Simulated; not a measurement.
Timings for C2H2P: r²SCAN and PBE0

C2H2P (SMILES C1=[P+]=C1) has 5 atoms, and is taken here with a charge of +1 and with spin multiplicity 3, which need not be its ground state. A run at the PBE0/def2-TZVPD level (135 basis functions) took 37 s, on 1 thread of an AMD EPYC (Zen 3).

Neighbour distances: C–P 1.73 Å, C–C 1.35 Å, C–H 1.10 Å. Single point, computed with an electronic-structure code. Settings: def2-TZVPD (135 functions); unrestricted. PBE0 took 37 s on 1 thread of an AMD EPYC (Zen 3). Result: energy −418.08162 hartree.

Another geometry was used too. Neighbour distances: C–P 1.75 Å, C–C 1.35 Å, C–H 1.07 Å. Single point, run with an electronic-structure code. Settings: def2-SVP (56 functions); unrestricted; no search from other starts. r²SCAN-D4 took 5.4 s on 1 thread of an AMD EPYC (Zen 3). Result: energy −418.02697 hartree.

The PBE0/def2-TZVPD run was launched with:
    dft run input.yaml --threads 1 --pin off --max-ram 2610MiB --events-out events.jsonl --progress --plain --runs-dir runs

Times are wall-clock times, each measured once on a shared host, where other jobs can slow it. The program was a development build of December 2026, and later builds may differ in speed. Unless noted, its times include a search for a lower state from other starts. The results hold for the settings shown, and need not be converged.
